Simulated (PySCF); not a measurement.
# The cost of calculations on C3H11NOSi3

C3H11NOSi3 (SMILES CC[SiH2][SiH](C#N)O[SiH3]) has 19 atoms, and is taken here as neutral and with spin multiplicity 1. An NMR calculation at the PBE0/pcSseg-1 level (212 basis functions) needed 79 s in PySCF, on 1 thread of an Arm Neoverse N1. Every run below took under five minutes.

Neighbour distances include: Si–Si 2.35 Å, Si–O 1.65 to 1.67 Å, Si–C 1.87 to 1.89 Å, C–N 1.16 Å. NMR calculations, computed with PySCF 2.14.0 (with in-house routines). Settings: pcSseg-1 (212 functions); density fitting. Hardware for each run: 1 thread of an Arm Neoverse N1.
- PBE0 (also field gradients): 79 s; mean C shielding 137.2 ppm, mean H shielding 28.23 ppm, HOMO–LUMO gap 6.86 eV
- WP04: 75 s; mean C shielding 124.6 ppm, mean H shielding 28.93 ppm, HOMO–LUMO gap 6.31 eV

No ratio is drawn from the two times, since the runs differ in settings.

Each time is the wall time of a single run on a host shared with other jobs, which makes it rough. The results hold for the settings shown, and need not be converged.
